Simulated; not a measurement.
# How long does CCSD(T) take for C3H5N?

C3H5N has 9 atoms, and is taken here as neutral and with spin multiplicity 1. A run at the CCSD(T)/def2-TZVPP level (194 basis functions) took 16 s, on 2 threads of an Intel Xeon 6975P-C (Granite Rapids). Every run below took under a minute.

Neighbour distances: C–N 1.46 Å, C–C 1.20 to 1.46 Å, N–H 1.01 Å, C–H 1.06 to 1.10 Å. Single points, run with an electronic-structure code. Settings: def2-TZVPP (194 functions). Hardware for each run: 2 threads of an Intel Xeon 6975P-C (Granite Rapids).
- PBE-D4: 0.95 s; energy −171.84359 hartree
- r²SCAN-D4: 1.6 s; energy −171.95834 hartree
- B3LYP-D4: 1.3 s; energy −172.07979 hartree
- PBE0-D4: 1.3 s; energy −171.85720 hartree, HOMO–LUMO gap 7.69 eV
- ωB97M-V: 3.2 s; energy −171.98899 hartree
- CCSD(T) (4 frozen orbitals): 16 s; energy −171.69997 hartree, correlation energy −0.74534 hartree

On like hardware and at like settings, ωB97M-V took about 1.9 times as long as r²SCAN-D4, and CCSD(T) about 9.7 times.

The CCSD(T) run was launched with `dft run in.yaml --threads 2 --pin off --events-out ev --progress --plain --max-ram 4352MiB`.

Times are wall-clock times, each measured once on a shared host, where other jobs can slow it. The program was a development build of December 2026, and later builds may differ in speed. Unless noted, its times include a search for a lower state from other starts. The results hold for the settings shown, and need not be converged.
